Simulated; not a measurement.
CaSi2: results and run times by method

CaSi2 has 3 atoms, and is taken here as neutral and with spin multiplicity 1. A run at the CCSD(T)/def2-TZVPP level (120 basis functions) needed 3.3 s, on 4 threads of an Arm Neoverse V1, building on an earlier run. Every run below took under ten seconds.

Neighbour distances: Ca–Si 2.72 Å, Si–Si 2.17 Å. Single points, computed with an electronic-structure code. Each run used 4 threads of an Arm Neoverse V1.

Method      Basis                       Energy (hartree)  Correlation energy (hartree)  HOMO–LUMO gap (eV)  Dipole (D)  Wall time  Notes
BLYP-D4     def2-TZVP (110 functions)   −1256.54018       –                             1.16                –           0.90 s     no search from other starts; started from an earlier run
PBE-D4      def2-TZVP (110 functions)   −1256.01715       –                             1.25                –           0.85 s     no search from other starts; started from an earlier run
r²SCAN-D4   def2-TZVP (110 functions)   −1256.42622       –                             1.54                8.91        2.1 s      no search from other starts; started from an earlier run; also forces
HF          STO-3G (31 functions)       −1241.00100       –                             6.06                –           0.10 s     no search from other starts
B3LYP-D4    def2-TZVP (110 functions)   −1256.57374       –                             2.13                –           1.1 s      no search from other starts; started from an earlier run
PBE0-D4     def2-TZVP (110 functions)   −1256.09969       –                             2.45                –           1.4 s      started from an earlier run
r²SCANh-D4  def2-TZVP (110 functions)   −1256.41899       –                             1.96                –           2.1 s      no search from other starts; started from an earlier run
PBE-QIDH    def2-TZVP (110 functions)   −1255.81249       –                             –                   –           2.0 s      15 frozen orbitals; no search from other starts; started from an earlier run
MP2         def2-TZVP (110 functions)   −1254.97228       −0.43380                      –                   –           0.80 s     15 frozen orbitals; no search from other starts; started from an earlier run
RPA@PBE     def2-TZVP (110 functions)   −1255.20584       −0.70928                      –                   –           1.6 s      15 frozen orbitals; no search from other starts; started from an earlier run
CCSD(T)     def2-TZVPP (120 functions)  −1255.02712       −0.48861                      –                   –           3.3 s      15 frozen orbitals; no search from other starts; started from an earlier run

No ratio to PBE-D4/def2-TZVP is drawn for the higher levels, because of different settings or a start from an earlier run.

The CCSD(T)/def2-TZVPP run was launched with:
    dft run in.yaml --threads 4 --pin off --events-out ev --progress --plain --max-ram 3916MiB

Each time is the wall time of a single run on a shared host, where other jobs can slow it. The program was a development build of December 2026, and later builds may differ in speed. Unless noted, its times include a search for a lower state from other starts. Results belong to these settings; their convergence is not shown here.
